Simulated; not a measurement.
# Hf31SnO63: results and run times by method

The system is a supercell of composition Hf31SnO63. A run at the HSE06 level (95 atoms, 1×1×1 k mesh) took 15 s, on one NVIDIA H100 GPU and 4 threads of an AMD EPYC 7R13 (Zen 3). Every run below took under a minute.

Cell: 95 atoms, edges of 10.323, 10.425 and 10.705 Å, angles of 90°, 99.7° and 90°, 11.96 Å³ per atom. Single points with forces, run with an electronic-structure code. Settings: no spin polarisation. Each run used one NVIDIA H100 GPU and 4 threads of an AMD EPYC 7R13 (Zen 3).

| Method | Basis | k mesh | Gap (eV) | Largest force (eV/Å) | Wall time |
| --- | --- | --- | --- | --- | --- |
| PBE | PAW (an earlier set), 420 eV | 1×1×1 shifted | 2.73 | 0.035 | 2.4 s |
| r²SCAN | PAW (an earlier set), 500 eV | 1×1×1 | 3.20 | 0.295 | 3.5 s |
| HSE06 | PAW (an earlier set), 420 eV | 1×1×1 | 3.87 | 0.444 | 15 s |

No ratio to PBE is drawn for r²SCAN or HSE06, since the runs differ in settings.

Times are wall-clock times, each measured once on a host shared with other jobs, which makes it rough. Other jobs may have used the GPU too. The program was a development build of December 2026, and later builds may differ in speed. Gaps lie between the cell's highest filled and lowest empty level on the k mesh. Results belong to these settings; their convergence is not shown here.
